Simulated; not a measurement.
# How long does HSE06 take for Cu12Si12?

The system is an interface cell of composition Cu12Si12. A run at the HSE06 level (24 atoms, 4×4×1 k mesh) took 2.7 min, on 8 threads of an Intel Xeon Platinum 8488C (Sapphire Rapids), building on an earlier run. Every run below took under five minutes.

Cell: 24 atoms, edges of 3.840, 3.840 and 25.544 Å, angles of 90°. Single points, computed with an electronic-structure code. Settings: plane waves to 420 eV with PAW; no spin polarisation. Each one ran with 8 threads of an Intel Xeon Platinum 8488C (Sapphire Rapids).
- LDA (8×8×1 mesh): 13 s; no gap
- PBE (8×8×1 mesh): 14 s; no gap
- HSE06 (4×4×1 mesh; started from an earlier run): 2.7 min; no gap

No ratio to PBE is drawn for HSE06, since the runs differ in settings.

The HSE06 run was launched with `dft run input.yaml --threads 8 --pin off --max-ram 23552MiB --backend cpu --events-out ev --progress --plain --runs-dir out`.

Times are wall-clock times, each measured once on a host shared with other jobs, which makes it rough. The program was a development build of December 2026, and later builds may differ in speed. Results belong to these settings; their convergence is not shown here.
